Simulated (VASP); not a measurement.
# RaOs at 3 levels of theory: results, times and hardware

The system is a crystal of composition RaOs. A run at the r²SCAN level (2 atoms, 8×8×10 k mesh) needed 3.2 min in VASP, with 1 MPI rank on an AMD EPYC (Zen 5). Every run below took under five minutes.

Cell: 2 atoms, space group P4/mmm, edges of 4.474, 4.474 and 3.196 Å, angles of 90°, 31.98 Å³ per atom. Single points with forces and stress, computed with VASP 6.6.1. Settings: an 8×8×10 k mesh; no spin polarisation. Each one ran with 1 MPI rank on an AMD EPYC (Zen 5).

| Method | Basis | Gap (eV) | Pressure (GPa) | Wall time |
| --- | --- | --- | --- | --- |
| PBE | PAW (Os, Ra_sv), 600 eV | none | −4.9 | 48 s |
| PBEsol | PAW (Os, Ra_sv), 600 eV | none | −7.9 | 46 s |
| r²SCAN | PAW (Os, Ra_sv), 660 eV | none | −5.4 | 3.2 min |

No ratio to PBE is drawn for r²SCAN, since the runs differ in settings. The time of r²SCAN includes a first step with PBE, which took 44 s.

Each step of the r²SCAN run was launched with `mpirun -np 1 vasp_std > vasp.out`.

Each time is the wall time of a single run on a host shared with other jobs, which makes it rough. Results belong to these settings; their convergence is not shown here.
